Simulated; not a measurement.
# The cost of calculations on C4H12Cl2N2Zr

C4H12Cl2N2Zr has 21 atoms, and is taken here with a charge of +1 and with spin multiplicity 2. A run at the PBE0-D4/def2-TZVP level (372 basis functions) took 5.0 s, on one NVIDIA H100 GPU and 2 threads of an AMD EPYC 7R13 (Zen 3), building on an earlier run. Every run below took under ten seconds.

Neighbour distances include: Zr–Cl 2.34 Å, Zr–N 2.08 Å, Zr–C 3.11 Å, C–N 1.45 Å. Single points, run with an electronic-structure code. Settings: def2-TZVP (372 functions); unrestricted; no search from other starts; core potential; started from an earlier run. Each one ran with one NVIDIA H100 GPU and 2 threads of an AMD EPYC 7R13 (Zen 3).

| Method | Energy (hartree) | Wall time |
| --- | --- | --- |
| PBE-D4 | −1235.99217 | 3.9 s |
| PBE0-D4 | −1236.05940 | 5.0 s |

No ratio is drawn from the two times, because of a start from an earlier run.

The PBE0-D4 run was launched with `dft run in.yaml --threads 2 --pin off --events-out ev --progress --plain --max-ram 32768MiB --backend cuda --devices 0, --max-vram 18GiB`.

Each time is the wall time of a single run on a shared host, where other jobs can slow it. Other jobs may have used the GPU too. The program was a development build of December 2026, and later builds may differ in speed. Results belong to these settings; their convergence is not shown here.
